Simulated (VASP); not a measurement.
The cost of calculations on ThPd2S2

The system is a crystal of composition ThPd2S2. A run at the PBE0 level (10 atoms, 2×2×2 k mesh) needed 16 min in VASP, with 1 MPI rank on an AMD EPYC (Zen 5).

Cell: 10 atoms, space group I4_1/amd, edges of 6.104, 6.104 and 7.479 Å, angles of 65.9°, 65.9° and 90°, 22.76 Å³ per atom. Single points with forces and stress, computed with VASP 6.6.1. Settings: no spin polarisation. Hardware for each run: 1 MPI rank on an AMD EPYC (Zen 5).

Method  Basis                    k mesh  Gap (eV)  Pressure (GPa)  Largest force (eV/Å)  Wall time  Notes
PBE     PAW (Pd, S, Th), 500 eV  5×5×5   none      −4.1            2.562                 3.6 min    also fields on a grid
PBE0    PAW (Pd, S, Th), 400 eV  2×2×2   0.83      −6.3            2.608                 16 min     PRECFOCK = Fast

No cost ratio is given, since the runs differ in settings. The forces show that the atoms are well away from equilibrium. The time of PBE0 includes a first step with PBE, which took 30 s.

Each step of the PBE0 run was launched with:
    mpirun -np 1 vasp_std > vasp.out

Times are wall-clock times, each measured once on a shared host, where other jobs can slow it. Gaps are read on the k mesh, which can miss the band edges. The results hold for the settings shown, and need not be converged.
